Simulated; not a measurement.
# NaCu2S2O10: results and run times by method

The system is a crystal of composition NaCu2S2O10. A run at the r²SCAN level (15 atoms, 7×7×5 k mesh) needed 82 s, on 1 thread of an AMD EPYC 9R14 (Zen 4). Every run below took under five minutes.

Cell: 15 atoms, space group C2/m, edges of 5.404, 5.404 and 8.237 Å, angles of 115.7°, 115.7° and 68.2°, 12.68 Å³ per atom. Single points with forces, stress, populations and field gradients, computed with an electronic-structure code. Settings: a 7×7×5 k mesh; no spin polarisation. Each one ran with 1 thread of an AMD EPYC 9R14 (Zen 4).

| Method | Basis | Gap (eV) | Pressure (GPa) | Largest force (eV/Å) | Wall time |
| --- | --- | --- | --- | --- | --- |
| PBE | PAW, 420 eV | none | 0.6 | 0.301 | 42 s |
| r²SCAN | PAW, 500 eV | none | −5.3 | 0.663 | 82 s |

No ratio is drawn from the two times, since the runs differ in settings.

The r²SCAN run was launched with `dft run input.yaml --threads 1 --pin off --max-ram 3072MiB --backend cpu --events-out ev --progress --plain --runs-dir out`.

Times are wall-clock times, each measured once on a shared host, where other jobs can slow it. The program was a development build of December 2026, and later builds may differ in speed. Results belong to these settings; their convergence is not shown here.
